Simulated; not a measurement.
# Timings for C7H21N3Sn: PBE, PBE0 and more

C7H21N3Sn has 32 atoms, and is taken here as neutral and with spin multiplicity 3, which need not be its ground state. A run at the PBE0-D4/def2-SVP level (271 basis functions) needed 34 s, on 4 threads of an Arm Neoverse V2. Every run below took under a minute.

Neighbour distances include: Sn–N 2.04 to 2.06 Å, Sn–C 2.16 Å, C–N 1.45 to 1.46 Å, C–C 1.53 Å. Single points, computed with an electronic-structure code. Settings: def2-SVP (271 functions); unrestricted; no search from other starts; core potential. Each run used 4 threads of an Arm Neoverse V2.

| Method | Energy (hartree) | Wall time | Notes |
| --- | --- | --- | --- |
| PBE-D4 | −656.87762 | 17 s | started from an earlier run |
| r²SCAN-D4 | −657.25657 | 35 s | started from an earlier run |
| PBE0-D4 | −656.93449 | 34 s |  |

No ratio to PBE-D4 is drawn for r²SCAN-D4 or PBE0-D4, because of different settings or a start from an earlier run.

The PBE0-D4 run was launched with `dft run in.yaml --threads 4 --pin off --events-out ev --progress --plain --max-ram 6963MiB`.

Each time is the wall time of a single run on a host shared with other jobs, which makes it rough. The times of the program are those of a development build of December 2026. The results hold for the settings shown, and need not be converged.
